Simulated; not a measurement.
# What PBE and CCSD(T) cost for BSi2H7O3

BSi2H7O3 (SMILES OB(O[SiH3])O[SiH3]) has 13 atoms, and is taken here as neutral and with spin multiplicity 1. A run at the CCSD(T)/def2-TZVPP level (306 basis functions) took 11 s, on one NVIDIA H100 GPU and 2 threads of an AMD EPYC 7R13 (Zen 3). Every run below took under a minute.

Neighbour distances: Si–O 1.64 Å, B–O 1.36 to 1.37 Å, Si–H 1.48 to 1.49 Å, O–H 0.96 Å. Single points, run with an electronic-structure code. Hardware for each run: one NVIDIA H100 GPU and 2 threads of an AMD EPYC 7R13 (Zen 3).

| Method | Basis | Energy (hartree) | Correlation energy (hartree) | HOMO–LUMO gap (eV) | Dipole (D) | Wall time | Notes |
| --- | --- | --- | --- | --- | --- | --- | --- |
| PBE-D4 | def2-TZVPP (306 functions) | −833.48624 | – | 6.23 | 1.45 | 3.7 s | also forces |
| r²SCAN-D4 | def2-TZVPP (306 functions) | −833.89917 | – | 7.02 | 1.49 | 4.6 s | also forces |
| PBE0-D4 | def2-TZVPP (306 functions) | −833.55701 | – | 8.57 | – | 4.2 s |  |
| ωB97M-V | def2-TZVPP (306 functions) | −833.95239 | – | 12.46 | 1.55 | 9.0 s | also forces |
| ωB97X-V | def2-TZVPP (306 functions) | −833.90486 | – | 12.97 | – | 6.5 s |  |
| B2PLYP | def2-TZVPP (306 functions) | −833.66953 | – | – | – | 5.0 s | 14 frozen orbitals |
| MP2 | def2-QZVPP (578 functions) | −832.76608 | −1.12896 | – | – | 6.5 s | 14 frozen orbitals |
| CCSD(T) | def2-TZVPP (306 functions) | −832.73629 | −1.13053 | – | – | 11 s | 14 frozen orbitals |

No ratio to PBE-D4/def2-TZVPP is drawn for the higher levels, because of different settings or a GPU on a shared host.

Another geometry was used too. Neighbour distances: Si–O 1.65 Å, B–O 1.36 to 1.37 Å, Si–H 1.48 Å, O–H 0.96 Å. Single points, run with an electronic-structure code. Settings: def2-TZVPP (306 functions). Each run used 4 threads of an Arm Neoverse V2.

| Method | Energy (hartree) | Correlation energy (hartree) | HOMO–LUMO gap (eV) | Wall time | Notes |
| --- | --- | --- | --- | --- | --- |
| revPBE-D4 | −833.88853 | – | 6.66 | 2.6 s |  |
| RPA@PBE | −833.25130 | −1.72186 | – | 7.5 s | 14 frozen orbitals |

With matching settings and hardware, RPA@PBE took about 2.9 times as long as revPBE-D4.

The CCSD(T)/def2-TZVPP run was launched with `dft run in.yaml --threads 2 --pin off --events-out ev --progress --plain --max-ram 22528MiB --backend cuda --devices 0, --max-vram 18GiB`.

Each time is the wall time of a single run on a shared host, where other jobs can slow it. Other jobs may have used the GPU too. The times of the program are those of a development build of December 2026. Unless noted, its times include a search for a lower state from other starts. Results belong to these settings; their convergence is not shown here.
